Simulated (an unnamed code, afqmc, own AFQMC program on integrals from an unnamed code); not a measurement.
# What PBE and CCSD(T) cost for BSiH3

BSiH3 has 5 atoms, and is taken here with a charge of −1 and with spin multiplicity 2. A run at the CCSD(T)/def2-QZVPPD level (238 basis functions) needed 30 s in the unnamed code, on one NVIDIA H100 GPU and 1 thread of an AMD EPYC 7R13 (Zen 3).

Neighbour distances: B–Si 1.82 Å, Si–H 1.71 Å, B–H 1.18 to 1.32 Å. Single points, run with the unnamed code. Settings: unrestricted.

| Method | Basis | Energy (hartree) | Correlation energy (hartree) | Wall time | Hardware | Notes |
| --- | --- | --- | --- | --- | --- | --- |
| PBE | def2-TZVPD (107 functions) | −315.87424 | – | 9.5 s | 1 thread, AMD EPYC 7R13 (Zen 3) |  |
| r²SCAN | def2-TZVPD (107 functions) | −316.02083 | – | 15 s | 1 thread, AMD EPYC 7R13 (Zen 3) |  |
| B3LYP | def2-TZVPD (107 functions) | −316.09397 | – | 14 s | 1 thread, AMD EPYC 7R13 (Zen 3) |  |
| PBE0 | def2-TZVPD (107 functions) | −315.90620 | – | 8.5 s | 1 thread, AMD EPYC 7R13 (Zen 3) |  |
| ωB97M-V | def2-TZVPD (107 functions) | −316.01718 | – | 19 s | 1 thread, AMD EPYC 7R13 (Zen 3) |  |
| B2PLYP | def2-TZVPD (107 functions) | −315.90543 | – | 7.0 s | 1 thread, AMD EPYC 7R13 (Zen 3) | 6 frozen orbitals |
| CCSD(T) | def2-TZVPPD (136 functions) | −315.54071 | −0.29247 | 29 s | 1 × NVIDIA H100 + 1 thread, AMD EPYC 7R13 (Zen 3) | 6 frozen orbitals |
| CCSD(T) | def2-QZVPPD (238 functions) | −315.56446 | −0.30400 | 30 s | 1 × NVIDIA H100 + 1 thread, AMD EPYC 7R13 (Zen 3) | 6 frozen orbitals |
| CCSDT(Q) | aug-cc-pVDZ (77 functions) | −315.49578 | −0.25790 | 63 s | 1 × NVIDIA H100 + 1 thread, AMD EPYC 7R13 (Zen 3) | 6 frozen orbitals |

No ratio to PBE/def2-TZVPD is drawn for the higher levels, because of different hardware or settings or searches for a lower state. The highest filled level lies above zero in at least one run, where the extra charge is then held only by the finite basis.

The geometry is the same as above. Single point, computed with afqmc (an in-house AFQMC program). Settings: aug-cc-pVDZ (77 functions); unrestricted; 11 correlated electrons; integrals made beforehand. AFQMC/CISD (phaseless, with the CISD trial state; statistical error 0.20 millihartree) result: energy −315.49575 hartree.

The CCSD(T)/def2-QZVPPD run was launched with `dft run in.yaml --threads 1 --pin off --events-out ev --progress --plain --max-ram 15360MiB --backend cuda --devices 0, --max-vram 18GiB`.

Each time is the wall time of a single run on a host shared with other jobs, which makes it rough. Other jobs may have used the GPU too. The unnamed code was a development build of December 2026, and later builds may differ in speed. Unless noted, its times include a search for a lower state from other starts. Results belong to these settings; their convergence is not shown here.
